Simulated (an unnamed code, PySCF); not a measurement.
# C5H12O at 11 levels of theory: results, times and hardware

C5H12O (SMILES CCC(C)(C)O) has 18 atoms, and is taken here as neutral and with spin multiplicity 1. A run at the CCSD(T)/def2-TZVPP level (354 basis functions) needed 9.0 s in the unnamed code, on one NVIDIA H100 GPU and 2 threads of an AMD EPYC 7R13 (Zen 3).

Neighbour distances: C–O 1.43 Å, C–C 1.52 to 1.53 Å, O–H 0.96 Å, C–H 1.09 Å. Single points, run with the unnamed code. Hardware for each run: one NVIDIA H100 GPU and 2 threads of an AMD EPYC 7R13 (Zen 3).

| Method | Basis | Energy (hartree) | Correlation energy (hartree) | HOMO–LUMO gap (eV) | Dipole (D) | Wall time | Notes |
| --- | --- | --- | --- | --- | --- | --- | --- |
| PBE-D4 | def2-TZVPP (354 functions) | −272.74059 | – | 6.19 | 1.36 | 2.4 s | also forces |
| r²SCAN-D4 | def2-TZVPP (354 functions) | −272.93505 | – | 7.24 | 1.42 | 2.5 s | also forces |
| PBE0-D4 | def2-TZVPP (354 functions) | −272.77919 | – | 8.65 | – | 1.9 s |  |
| ωB97M-V | def2-TZVPP (354 functions) | −272.95386 | – | 12.51 | 1.47 | 3.6 s | also forces |
| ωB97X-V | def2-TZVPP (354 functions) | −273.01810 | – | 12.99 | – | 2.6 s |  |
| B2PLYP | def2-TZVPP (354 functions) | −272.85112 | – | – | – | 2.5 s | 6 frozen orbitals |
| MP2 | def2-QZVPP (702 functions) | −272.51586 | −1.20384 | – | – | 4.3 s | 6 frozen orbitals |
| CCSD(T) | def2-TZVPP (354 functions) | −272.53174 | −1.23262 | – | – | 9.0 s | 6 frozen orbitals |

No ratio to PBE-D4/def2-TZVPP is drawn for the higher levels, because of different settings or a GPU on a shared host.

Neighbour distances: C–O 1.43 Å, C–C 1.52 to 1.53 Å, O–H 0.96 Å, C–H 1.09 Å. Single points, run with PySCF 2.14.0. Settings: 6-31G* (108 functions). Hardware for each run: 1 thread of an Intel Xeon at 2.7 GHz.

| Method | Energy (hartree) | Correlation energy (hartree) | HOMO–LUMO gap (eV) | Dipole (D) | Notes |
| --- | --- | --- | --- | --- | --- |
| PBE | −272.60085 | – | 6.89 | 1.34 |  |
| r²SCAN | −272.80198 | – | 7.88 | 1.42 |  |
| PBE0 | −272.64959 | – | 9.63 | 1.44 |  |
| CCSD(T) | −272.10867 | −0.92637 | – | – | 6 frozen orbitals |

The CCSD(T)/def2-TZVPP run was launched with `dft run in.yaml --threads 2 --pin off --events-out ev --progress --plain --max-ram 31744MiB --backend cuda --devices 0, --max-vram 18GiB`.

Times are wall-clock times, each measured once on a host shared with other jobs, which makes it rough. Other jobs may have used the GPU too. The unnamed code was a development build of December 2026, and later builds may differ in speed. Unless noted, its times include a search for a lower state from other starts. Results belong to these settings; their convergence is not shown here.
